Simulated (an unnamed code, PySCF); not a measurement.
# C2H9GeNSi at 13 levels of theory: results, times and hardware

C2H9GeNSi (SMILES C=C[SiH2][NH][GeH3]) has 14 atoms, and is taken here as neutral and with spin multiplicity 1. A run at the CCSD(T)/def2-TZVPP level (309 basis functions) took 8.0 s in the unnamed code, on one NVIDIA H100 GPU and 2 threads of an AMD EPYC 7R13 (Zen 3).

Neighbour distances include: Ge–N 1.84 Å, Si–N 1.72 Å, Si–C 1.86 Å, C–C 1.33 Å. Single points, computed with the unnamed code. Each one ran with one NVIDIA H100 GPU and 2 threads of an AMD EPYC 7R13 (Zen 3).

| Method | Basis | Energy (hartree) | Correlation energy (hartree) | HOMO–LUMO gap (eV) | Dipole (D) | Wall time | Notes |
| --- | --- | --- | --- | --- | --- | --- | --- |
| LDA | def2-TZVPP (309 functions) | −2497.38511 | – | 4.18 | – | 2.5 s |  |
| BLYP-D4 | def2-TZVPP (309 functions) | −2502.94888 | – | 4.35 | – | 3.3 s |  |
| B97M-V | def2-TZVPP (309 functions) | −2502.47810 | – | 4.94 | – | 6.0 s |  |
| r²SCAN-D4 | def2-TZVPP (309 functions) | −2502.82657 | – | 4.82 | 1.10 | 3.6 s | also forces |
| BHLYP-D4 | def2-TZVPP (309 functions) | −2502.85658 | – | 8.93 | – | 3.9 s |  |
| HSE06-D4 | def2-TZVPP (309 functions) | −2502.38426 | – | 5.84 | – | 6.5 s |  |
| PBE0-D4 | def2-TZVPP (309 functions) | −2502.39923 | – | 6.62 | – | 4.2 s |  |
| B2PLYP | def2-TZVPP (309 functions) | −2502.33339 | – | – | – | 4.2 s | 17 frozen orbitals |
| MP2 | def2-QZVPP (600 functions) | −2501.09461 | −1.23060 | – | – | 6.5 s | 17 frozen orbitals |
| RPA@PBE | def2-TZVPP (309 functions) | −2501.28133 | −1.55151 | – | – | 5.5 s | 17 frozen orbitals |
| CCSD(T) | def2-TZVPP (309 functions) | −2500.81879 | −1.01278 | – | – | 8.0 s | 17 frozen orbitals |

No ratio to LDA/def2-TZVPP is drawn for the higher levels, because of different settings or a GPU on a shared host.

Another geometry was used too. Neighbour distances include: Ge–N 1.81 Å, Si–N 1.74 Å, Si–C 1.89 Å, C–C 1.32 Å. TDDFT calculations with polarisability, computed with PySCF 2.14.0 (with in-house routines). Settings: density fitting. Each one ran with 1 thread of an Arm Neoverse V2.

| Method | Basis | Lowest singlet excitation (eV) | HOMO–LUMO gap (eV) | Notes |
| --- | --- | --- | --- | --- |
| KT2 | 3-21G (80 functions) | 4.83 | 4.78 | 1 singlet |
| PBE0 | def2-SVPD (194 functions) | 5.68 | 6.91 | 6 singlets and 2 triplets; also fields on a grid |

The CCSD(T)/def2-TZVPP run was launched with `dft run in.yaml --threads 2 --pin off --events-out ev --progress --plain --max-ram 32768MiB --backend cuda --devices 0, --max-vram 18GiB`.

Times are wall-clock times, each measured once on a host shared with other jobs, which makes it rough. Other jobs may have used the GPU too. The unnamed code was a development build of December 2026, and later builds may differ in speed. Unless noted, its times include a search for a lower state from other starts. Results belong to these settings; their convergence is not shown here.
